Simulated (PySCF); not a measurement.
# PH4O3: results and run times by method

PH4O3 (SMILES O[PH+](O)O) has 8 atoms, and is taken here with a charge of +1 and with spin multiplicity 1. An NMR calculation at the PBE0/pcSseg-1 level (95 basis functions) finished in 3.3 s in PySCF, on 1 thread of an Arm Neoverse V1. Every run below took under ten seconds.

Neighbour distances: P–O 1.56 Å, P–H 1.40 Å, O–H 0.97 Å. NMR calculation, computed with PySCF 2.14.0 (with in-house routines). Settings: pcSseg-1 (95 functions); density fitting. PBE0 took 3.3 s on 1 thread of an Arm Neoverse V1. Result: mean H shielding 24.89 ppm, HOMO–LUMO gap 11.65 eV.

The geometry is the same as above. Single point, computed with PySCF 2.14.0 (with in-house routines). Settings: def2-TZVP (154 functions); density fitting. ωB97X-D3(BJ) took 3.6 s on 1 thread of an Arm Neoverse V1. Result: energy −569.41473 hartree, HOMO–LUMO gap 16.20 eV.

Each time is the wall time of a single run on a host shared with other jobs, which makes it rough. Results belong to these settings; their convergence is not shown here.
